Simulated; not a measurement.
# How long does CCSD(T) take for Mg2H2O3?

Mg2H2O3 has 7 atoms, and is taken here as neutral and with spin multiplicity 1. A run at the CCSD(T)/def2-TZVPP level (185 basis functions) needed 59 s, on 4 threads of an AMD EPYC 9B14, building on an earlier run. Every run below took under a minute.

Neighbour distances include: Mg–Mg 2.68 Å, Mg–O 1.86 to 2.13 Å, O–O 1.59 Å, Mg–H 1.72 Å. Single points, computed with an electronic-structure code. Settings: no search from other starts; started from an earlier run. Each run used 4 threads of an AMD EPYC 9B14.

| Method | Basis | Energy (hartree) | Correlation energy (hartree) | HOMO–LUMO gap (eV) | Dipole (D) | Wall time | Notes |
| --- | --- | --- | --- | --- | --- | --- | --- |
| PBE-D4 | def2-TZVP (169 functions) | −626.69419 | – | 1.45 | 8.37 | 1.1 s | also forces |
| r²SCAN-D4 | def2-TZVP (169 functions) | −627.01659 | – | 2.29 | – | 1.8 s |  |
| B3LYP-D4 | def2-TZVP (169 functions) | −627.22098 | – | 3.15 | – | 1.3 s |  |
| PBE0-D4 | def2-TZVP (169 functions) | −626.71439 | – | 3.64 | – | 1.6 s |  |
| ωB97X-V | def2-TZVP (169 functions) | −627.02047 | – | 7.69 | – | 3.3 s |  |
| CCSD(T) | def2-TZVPP (185 functions) | −626.27864 | −1.19145 | – | – | 59 s | 5 frozen orbitals |

No ratio to PBE-D4/def2-TZVP is drawn for the higher levels, since the runs differ in settings.

The CCSD(T)/def2-TZVPP run was launched with `dft run in.yaml --threads 4 --pin off --events-out ev --progress --plain --max-ram 3916MiB`.

Each time is the wall time of a single run on a shared host, where other jobs can slow it. The program was a development build of December 2026, and later builds may differ in speed. Results belong to these settings; their convergence is not shown here.
